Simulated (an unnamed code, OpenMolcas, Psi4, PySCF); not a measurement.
# How long does CCSD(T) take for SiCl3?

SiCl3 (SMILES Cl[Si](Cl)Cl) has 4 atoms, and is taken here as neutral and with spin multiplicity 4, which need not be its ground state. A run at the CCSD(T)/aug-cc-pVDZ level (108 basis functions) took 6.5 min in the unnamed code, on 1 thread of an Arm Neoverse V2.

Neighbour distances: Si–Cl 2.04 Å. Single points, run with the unnamed code. Settings: aug-cc-pVDZ (108 functions); unrestricted. Hardware for each run: 1 thread of an Arm Neoverse V2.

| Method | Energy (hartree) | Correlation energy (hartree) | Wall time | Notes |
| --- | --- | --- | --- | --- |
| PBE | −1669.25145 | – | 47 s |  |
| SVWN5 | −1664.36496 | – | 26 s |  |
| r²SCAN | −1669.83786 | – | 2.5 min |  |
| HF | −1667.27264 | – | 2.0 min |  |
| B3LYP | −1670.00001 | – | 2.4 min |  |
| CAM-B3LYP | −1669.96761 | – | 2.1 min |  |
| PBE0 | −1669.37022 | – | 3.7 min |  |
| B2PLYP | −1669.37621 | – | 4.4 min | 20 frozen orbitals |
| MP2 | −1667.76855 | −0.49591 | 2.1 min | 20 frozen orbitals |
| RPA@PBE | −1668.08554 | −0.88735 | 95 s | 20 frozen orbitals |
| CCSD(T) | −1667.83621 | −0.56356 | 6.5 min | 20 frozen orbitals |

No ratio to PBE is drawn for the higher levels, because of different settings or searches for a lower state. MP2 gives 88 % of the correlation energy of CCSD(T). The T1 diagnostic reaches 0.054, so coupled cluster is less dependable here than usual.

The geometry is the same as above. Single points, run with Psi4 1.11. Settings: aug-cc-pVDZ (108 functions); unrestricted.

| Method | Energy (hartree) | Correlation energy (hartree) | Dipole (D) | Notes |
| --- | --- | --- | --- | --- |
| PBE | −1669.25145 | – | 0.36 |  |
| r²SCAN | −1669.83767 | – | 0.40 |  |
| HF | −1667.23981 | – | 0.80 |  |
| HSE06 | −1669.44086 | – | 0.43 | also forces |
| B2PLYP | −1669.38115 | – | – | 20 frozen orbitals; density fitting for correlation |
| MP2 | −1667.77769 | −0.53788 | – | 20 frozen orbitals |
| MP3 | −1667.81331 | −0.57350 | – | 20 frozen orbitals |
| CCSD | −1667.81225 | −0.57244 | – | 20 frozen orbitals |

MP2 gives 94 % of the correlation energy of CCSD.

The geometry is the same as above. Single points, run with OpenMolcas 26.06. Settings: aug-cc-pVDZ (108 functions); unrestricted. Hardware for each run: 1 thread of an Arm Neoverse V2.

| Method | Energy (hartree) | Dipole (D) |
| --- | --- | --- |
| PBE | −1669.25145 | 0.36 |
| r²SCAN | −1669.83794 | 0.40 |
| HF | −1667.23981 | 0.80 |
| B3LYP | −1670.00001 | 0.44 |

The geometry is the same as above. Single points, computed with PySCF 2.14.0. Settings: STO-3G (36 functions); unrestricted.

| Method | Energy (hartree) | Correlation energy (hartree) | Dipole (D) | Notes |
| --- | --- | --- | --- | --- |
| r²SCAN | −1651.45156 | – | 2.34 |  |
| HF | −1649.08035 | – | 3.06 |  |
| PBE0 | −1650.96627 | – | 2.41 |  |
| B2PLYP | −1650.83460 | – | – | 20 frozen orbitals |
| MP2 | −1649.13031 | −0.04996 | – | 20 frozen orbitals |

The CCSD(T)/aug-cc-pVDZ run was launched with `dft run run.yaml --threads 1 --pin off --max-ram 3480MiB --events-out events.jsonl --progress --plain --runs-dir runs`.

Times are wall-clock times, each measured once on a shared host, where other jobs can slow it. The times of the unnamed code are those of a development build of December 2026. Unless noted, its times include a search for a lower state from other starts. Results belong to these settings; their convergence is not shown here.
